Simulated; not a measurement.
# BH5SO: results and run times by method

BH5SO has 8 atoms, and is taken here as neutral and with spin multiplicity 1. A geometry optimisation at the PBE0/cc-pVDZ level (71 basis functions) took 24 s, on 1 thread of an Arm Neoverse V2. Every run below took under a minute.

Neighbour distances at the start: B–S 1.86 Å, S–H 1.36 Å, O–H 0.97 to 0.99 Å, B–H 1.20 Å. No bond of normal length joins BH3S and H2O, which come within 2.51 Å. Geometry optimisation, run with an electronic-structure code. Settings: cc-pVDZ (71 functions). PBE0 took 24 s on 1 thread of an Arm Neoverse V2. Result: energy −501.03441 hartree, dipole 3.73 D.

Neighbour distances at the start: B–S 1.86 Å, S–H 1.37 Å, O–H 0.98 to 0.99 Å, B–H 1.19 to 1.20 Å. No bond of normal length joins BH3S and H2O, which come within 2.55 Å. Geometry optimisation, computed with an electronic-structure code. Settings: def2-mTZVP (80 functions). PBE-D4 took 22 s on 1 thread of an Arm Neoverse V1. Result: energy −501.02625 hartree, dipole 3.45 D.

The PBE0/cc-pVDZ run was launched with `dft run input.yaml --threads 1 --pin off --max-ram 2048MiB --backend cpu --events-out ev --progress --plain --runs-dir out`.

Each time is the wall time of a single run on a host shared with other jobs, which makes it rough. The program was a development build of December 2026, and later builds may differ in speed. Unless noted, its times include a search for a lower state from other starts. The results hold for the settings shown, and need not be converged.
